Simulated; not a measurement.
The cost of calculations on AuI

The system is a crystal of composition AuI. A relaxation of cell and atoms at the r²SCAN level (2 atoms, 8×8×8 k mesh) finished in 23 s, on 2 threads of an Intel Xeon Platinum 8488C (Sapphire Rapids), building on an earlier run. Every run below took under a minute.

Starting cell: 2 atoms, space group Pm-3m, edges of 4.245 Å, angles of 90°, 38.25 Å³ per atom. Relaxation of cell and atoms, computed with an electronic-structure code. Further output: DOS, Bader charges, populations and fields on a grid. Settings: plane waves to 500 eV with PAW; an 8×8×8 k mesh; no spin polarisation; started from an earlier run. r²SCAN took 23 s on 2 threads of an Intel Xeon Platinum 8488C (Sapphire Rapids). Result: relaxed volume 26.76 Å³/atom, no gap.

Starting cell: 2 atoms, space group Pm-3m, edges of 3.195 Å, angles of 90°, 16.31 Å³ per atom. Relaxation of cell and atoms, run with an electronic-structure code. Settings: plane waves to 420 eV with PAW; a 12×12×12 k mesh; no spin polarisation. PBEsol took 41 s on 1 thread of an Arm Neoverse V1. Result: relaxed volume 24.52 Å³/atom, no gap.

The r²SCAN run was launched with:
    dft run input.yaml --threads 2 --pin off --max-ram 2560MiB --backend cpu --events-out ev --progress --plain --runs-dir out

Each time is the wall time of a single run on a shared host, where other jobs can slow it. The times of the program are those of a development build of December 2026. The results hold for the settings shown, and need not be converged.
